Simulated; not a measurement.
# MoSi128 at 3 levels of theory: results, times and hardware

The system is a supercell of composition MoSi128 with a charge of +1 per cell. A run at the HSE06 level (129 atoms, 1×1×1 shifted k mesh) needed 2.3 min, on one NVIDIA H100 GPU and 4 threads of an AMD EPYC 7R13 (Zen 3), building on an earlier run.

Cell: 129 atoms, edges of 15.471 Å, angles of 60°, 20.30 Å³ per atom. Single points with forces, computed with an electronic-structure code. Settings: spin-polarised; total moment held. Each one ran with one NVIDIA H100 GPU and 4 threads of an AMD EPYC 7R13 (Zen 3).

| Method | Basis | k mesh | Gap (eV) | Largest force (eV/Å) | Net moment (μB) | Wall time | Notes |
| --- | --- | --- | --- | --- | --- | --- | --- |
| PBE | PAW (an earlier set), 420 eV | 2×2×2 shifted | 0.02 | 0.203 | 1.00 | 56 s | started from an earlier run; also populations, field gradients and analysis of states |
| r²SCAN | PAW (an earlier set), 500 eV | 2×2×2 shifted | 0.13 | 0.159 | 1.00 | 28 s |  |
| HSE06 | PAW (an earlier set), 420 eV | 1×1×1 shifted | – | 0.175 | – | 2.3 min | started from an earlier run; also populations, field gradients and analysis of states |

No ratio to PBE is drawn for r²SCAN or HSE06, since the runs differ in settings. At one k point in this cell, the results of HSE06 may be off.

Each time is the wall time of a single run on a shared host, where other jobs can slow it. Other jobs may have used the GPU too. The program was a development build of December 2026, and later builds may differ in speed. With spin, its times can include a search for a lower state. Gaps lie between the cell's highest filled and lowest empty level on the k mesh. The results hold for the settings shown, and need not be converged.
